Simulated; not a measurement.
C2H4FGeN at 8 levels of theory: results, times and hardware

C2H4FGeN (SMILES N=[C]1[CH2][GeH]1[F]) has 9 atoms, and is taken here as neutral and with spin multiplicity 1. A run at the CCSD(T)/def2-TZVPP level (228 basis functions) needed 2.3 min, on 4 threads of an Arm Neoverse V2. Every run below took under five minutes.

Neighbour distances include: Ge–F 1.74 Å, Ge–C 1.94 to 1.96 Å, C–N 1.25 Å, C–C 1.50 Å. Single points, run with an electronic-structure code. Hardware for each run: 4 threads of an Arm Neoverse V2.

Method     Basis                       Energy (hartree)  Correlation energy (hartree)  HOMO–LUMO gap (eV)  Dipole (D)  Wall time  Notes
PBE-D4     def2-TZVPP (228 functions)  −2309.70031       –                             3.14                1.53        2.0 s      also forces
r²SCAN-D4  def2-TZVPP (228 functions)  −2310.14098       –                             3.53                1.60        3.8 s      also forces
PBE0-D4    def2-TZVPP (228 functions)  −2309.75416       –                             5.33                –           2.5 s
ωB97M-V    def2-TZVPP (228 functions)  −2310.06981       –                             9.62                1.80        9.5 s      also forces
ωB97X-V    def2-TZVPP (228 functions)  −2309.99659       –                             9.84                –           6.0 s
B2PLYP     def2-TZVPP (228 functions)  −2309.73127       –                             –                   –           4.6 s      13 frozen orbitals
MP2        def2-QZVPP (437 functions)  −2308.75517       −1.34786                      –                   –           19 s       13 frozen orbitals
CCSD(T)    def2-TZVPP (228 functions)  −2308.44011       −1.08562                      –                   –           2.3 min    13 frozen orbitals

With matching settings and hardware, r²SCAN-D4/def2-TZVPP took about 1.9 times as long as PBE-D4/def2-TZVPP, and ωB97M-V/def2-TZVPP about 4.8 times. No ratio to PBE-D4/def2-TZVPP is drawn for the other higher levels, since the runs differ in settings.

The CCSD(T)/def2-TZVPP run was launched with:
    dft run in.yaml --threads 4 --pin off --events-out ev --progress --plain --max-ram 10444MiB

Each time is the wall time of a single run on a host shared with other jobs, which makes it rough. The times of the program are those of a development build of December 2026. Unless noted, its times include a search for a lower state from other starts. Results belong to these settings; their convergence is not shown here.
